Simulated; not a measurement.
# What PBE0 and CCSD(T) cost for Si2HO

Si2HO (SMILES [O-][SiH]=[Si]) has 4 atoms, and is taken here with a charge of −1 and with spin multiplicity 3, which need not be its ground state. A run at the CCSD(T)/def2-TZVPPD level (153 basis functions) took 3.0 min, on 1 thread of an AMD EPYC (Zen 3). Every run below took under five minutes.

Neighbour distances: Si–Si 2.31 Å, Si–O 1.58 Å, Si–H 1.54 Å. Single points, run with an electronic-structure code. Settings: unrestricted. Hardware for each run: 1 thread of an AMD EPYC (Zen 3).
- PBE0 (def2-TZVPD, 135 functions; also forces): 14 s; energy −654.53737 hartree
- CCSD(T) (def2-TZVPPD, 153 functions; 11 frozen orbitals): 3.0 min; energy −653.83993 hartree, correlation energy −0.48977 hartree

No ratio is drawn from the two times, since the runs differ in settings.

The CCSD(T)/def2-TZVPPD run was launched with `dft run input.yaml --threads 1 --pin off --max-ram 2610MiB --events-out events.jsonl --progress --plain --runs-dir runs`.

Times are wall-clock times, each measured once on a shared host, where other jobs can slow it. The times of the program are those of a development build of December 2026. Unless noted, its times include a search for a lower state from other starts. Results belong to these settings; their convergence is not shown here.
